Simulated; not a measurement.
# The cost of calculations on C2H7Sb

C2H7Sb has 10 atoms, and is taken here with a charge of −1 and with spin multiplicity 2. A run at the PBE0-D4/def2-TZVPD level (193 basis functions) needed 12 s, on 2 threads of an Arm Neoverse V1, building on an earlier run. Every run below took under a minute.

Neighbour distances: C–Sb 2.19 Å, C–C 1.52 Å, Sb–H 1.72 Å, C–H 1.10 Å. Single points, computed with an electronic-structure code. Settings: def2-TZVPD (193 functions); unrestricted; no search from other starts; core potential; started from an earlier run. Each run used 2 threads of an Arm Neoverse V1.

| Method | Energy (hartree) | Wall time |
| --- | --- | --- |
| PBE-D4 | −320.53921 | 10 s |
| r²SCAN-D4 | −320.69515 | 33 s |
| PBE0-D4 | −320.56256 | 12 s |

No ratio to PBE-D4 is drawn for r²SCAN-D4 or PBE0-D4, because of a start from an earlier run. The highest filled level lies above zero in at least one run, where the extra charge is then held only by the finite basis.

The PBE0-D4 run was launched with `dft run in.yaml --threads 2 --pin off --events-out ev --progress --plain --max-ram 4352MiB`.

Each time is the wall time of a single run on a host shared with other jobs, which makes it rough. The program was a development build of December 2026, and later builds may differ in speed. Results belong to these settings; their convergence is not shown here.
